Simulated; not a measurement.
The cost of calculations on CH5O2Si

CH5O2Si (SMILES [CH2][SiH](O)O) has 9 atoms, and is taken here as neutral and with spin multiplicity 2. A run at the CCSD(T)/def2-TZVPP level (205 basis functions) finished in 2.6 min, on 4 threads of an AMD EPYC 7R43 (Zen 3). Every run below took under five minutes.

Neighbour distances include: Si–O 1.64 to 1.65 Å, Si–C 1.83 Å, Si–H 1.48 Å, O–H 0.96 Å. Single points, computed with an electronic-structure code. Settings: unrestricted. Each one ran with 4 threads of an AMD EPYC 7R43 (Zen 3).

Method     Basis                       Energy (hartree)  Correlation energy (hartree)  Dipole (D)  Wall time  Notes
LDA        def2-TZVPP (205 functions)  −478.56478        –                             –           1.3 s
BLYP-D4    def2-TZVPP (205 functions)  −481.15998        –                             –           2.2 s
B97M-V     def2-TZVPP (205 functions)  −481.07853        –                             –           8.5 s
r²SCAN-D4  def2-TZVPP (205 functions)  −481.08043        –                             0.88        5.0 s      also forces
HSE06-D4   def2-TZVPP (205 functions)  −480.85366        –                             –           3.4 s
PBE0-D4    def2-TZVPP (205 functions)  −480.86986        –                             –           3.3 s
ωB97X-V    def2-TZVPP (205 functions)  −481.08726        –                             –           8.0 s
PBE-QIDH   def2-TZVPP (205 functions)  −480.75841        –                             –           4.4 s      8 frozen orbitals
MP2        def2-QZVPP (391 functions)  −480.43274        −0.80310                      –           15 s       8 frozen orbitals
RPA@PBE    def2-TZVPP (205 functions)  −480.76870        −1.20751                      –           4.7 s      8 frozen orbitals
CCSD(T)    def2-TZVPP (205 functions)  −480.41183        −0.80103                      –           2.6 min    8 frozen orbitals

No ratio to LDA/def2-TZVPP is drawn for the higher levels, because of different settings or searches for a lower state.

Another geometry was used too. Neighbour distances include: Si–O 1.64 Å, Si–C 1.83 Å, Si–H 1.49 Å, O–H 0.96 Å. Single points, run with an electronic-structure code. Settings: unrestricted.

Method   Basis                       Energy (hartree)  Correlation energy (hartree)  Dipole (D)  Wall time  Hardware                                            Notes
PBE-D4   def2-TZVPP (205 functions)  −480.83006        –                             1.81        3.5 s      2 threads, AMD EPYC 7R13 (Zen 3)                    also forces
MP2      def2-QZVPP (391 functions)  −480.43105        −0.80294                      –           4.9 s      1 × NVIDIA H100 + 2 threads, AMD EPYC 7R13 (Zen 3)  8 frozen orbitals
CCSD(T)  def2-TZVPP (205 functions)  −480.40998        −0.80078                      –           8.0 s      1 × NVIDIA H100 + 2 threads, AMD EPYC 7R13 (Zen 3)  8 frozen orbitals

No ratio to PBE-D4/def2-TZVPP is drawn for MP2/def2-QZVPP or CCSD(T)/def2-TZVPP, since the runs differ in hardware and settings.

The CCSD(T)/def2-TZVPP (CPU) run was launched with:
    dft run in.yaml --threads 4 --pin off --events-out ev --progress --plain --max-ram 10444MiB

Each time is the wall time of a single run on a shared host, where other jobs can slow it. Other jobs may have used the GPU too. The times of the program are those of a development build of December 2026. Unless noted, its times include a search for a lower state from other starts. The results hold for the settings shown, and need not be converged.
